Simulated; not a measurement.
Timings for ZrGe3O8: PBE, HSE06 and more

The system is a crystal of composition ZrGe3O8. A run at the HSE06 level (12 atoms, 4×4×4 k mesh) needed 91 s, on one NVIDIA H100 GPU and 2 threads of an AMD EPYC 7R13 (Zen 3).

Cell: 12 atoms, space group P2, edges of 4.895, 4.564 and 5.336 Å, angles of 90°, 90° and 86.5°, 9.92 Å³ per atom. Single points with forces, stress and bands on a path, computed with an electronic-structure code. Settings: no spin polarisation. Hardware for each run: one NVIDIA H100 GPU and 2 threads of an AMD EPYC 7R13 (Zen 3).

Method  Basis        k mesh  Gap (eV)  Pressure (GPa)  Largest force (eV/Å)  Wall time  Notes
PBE     PAW, 420 eV  6×6×6   2.90      8.7             0.371                 7.4 s
r²SCAN  PAW, 500 eV  6×6×6   3.55      0.0             0.002                 14 s
HSE06   PAW, 420 eV  4×4×4   4.68      −1.8            0.157                 91 s       also fields on a grid
PBE0    PAW, 420 eV  4×4×4   5.42      −1.8            0.152                 96 s

No ratio to PBE is drawn for r²SCAN, HSE06 or PBE0, since the runs differ in settings.

Starting cell: 12 atoms, space group P2, edges of 4.953, 4.616 and 5.413 Å, angles of 90°, 90° and 86.6°, 10.29 Å³ per atom. Relaxation of cell and atoms, run with an electronic-structure code. Settings: plane waves to 500 eV with PAW; a 6×6×4 k mesh; no spin polarisation. r²SCAN took 28 s on one NVIDIA H100 GPU and 2 threads of an AMD EPYC 7R13 (Zen 3). Result: relaxed volume 9.92 Å³/atom, gap 3.55 eV.

Times are wall-clock times, each measured once on a shared host, where other jobs can slow it. Other jobs may have used the GPU too. The times of the program are those of a development build of December 2026. Gaps are read on the k mesh, which can miss the band edges. The results hold for the settings shown, and need not be converged.
